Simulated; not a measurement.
# How long does CCSD(T) take for BSi2H6O2F?

BSi2H6O2F (SMILES FB(O[SiH3])O[SiH3]) has 12 atoms, and is taken here as neutral and with spin multiplicity 1. A run at the CCSD(T)/def2-TZVPP level (292 basis functions) finished in 4.1 min, on 4 threads of an Intel Xeon Platinum 8259CL (Cascade Lake).

Neighbour distances: Si–O 1.65 Å, B–F 1.34 Å, B–O 1.35 Å, Si–H 1.48 Å. Single points, run with an electronic-structure code. Hardware for each run: 4 threads of an Intel Xeon Platinum 8259CL (Cascade Lake).

| Method | Basis | Energy (hartree) | Correlation energy (hartree) | HOMO–LUMO gap (eV) | Wall time | Notes |
| --- | --- | --- | --- | --- | --- | --- |
| LDA | def2-TZVPP (292 functions) | −853.76432 | – | 6.47 | 2.0 s |  |
| BLYP-D4 | def2-TZVPP (292 functions) | −858.07710 | – | 6.67 | 2.8 s |  |
| B97M-V | def2-TZVPP (292 functions) | −857.89754 | – | 7.25 | 9.5 s |  |
| r²SCAN-D4 | def2-TZVPP (292 functions) | −857.93231 | – | 7.47 | 6.0 s | also forces |
| HSE06-D4 | def2-TZVPP (292 functions) | −857.55159 | – | 8.16 | 5.5 s |  |
| PBE0-D4 | def2-TZVPP (292 functions) | −857.57804 | – | 8.94 | 4.9 s |  |
| ωB97X-V | def2-TZVPP (292 functions) | −857.93410 | – | 13.33 | 12 s |  |
| B2PLYP | def2-TZVPP (292 functions) | −857.70466 | – | – | 8.0 s | 14 frozen orbitals |
| MP2 | def2-QZVPP (548 functions) | −856.79184 | −1.13739 | – | 31 s | 14 frozen orbitals |
| RPA@PBE | def2-TZVPP (292 functions) | −857.25819 | −1.71901 | – | 7.0 s | 14 frozen orbitals |
| CCSD(T) | def2-TZVPP (292 functions) | −856.75295 | −1.13056 | – | 4.1 min | 14 frozen orbitals |

With matching settings and hardware, B2PLYP/def2-TZVPP took about 4.0 times as long as LDA/def2-TZVPP, RPA@PBE/def2-TZVPP about 3.5 times and CCSD(T)/def2-TZVPP about 120 times. No ratio to LDA/def2-TZVPP is drawn for r²SCAN-D4/def2-TZVPP or MP2/def2-QZVPP, since the runs differ in settings.

The CCSD(T)/def2-TZVPP run was launched with `dft run in.yaml --threads 4 --pin off --events-out ev --progress --plain --max-ram 11315MiB`.

Each time is the wall time of a single run on a host shared with other jobs, which makes it rough. The times of the program are those of a development build of December 2026. Unless noted, its times include a search for a lower state from other starts. Results belong to these settings; their convergence is not shown here.
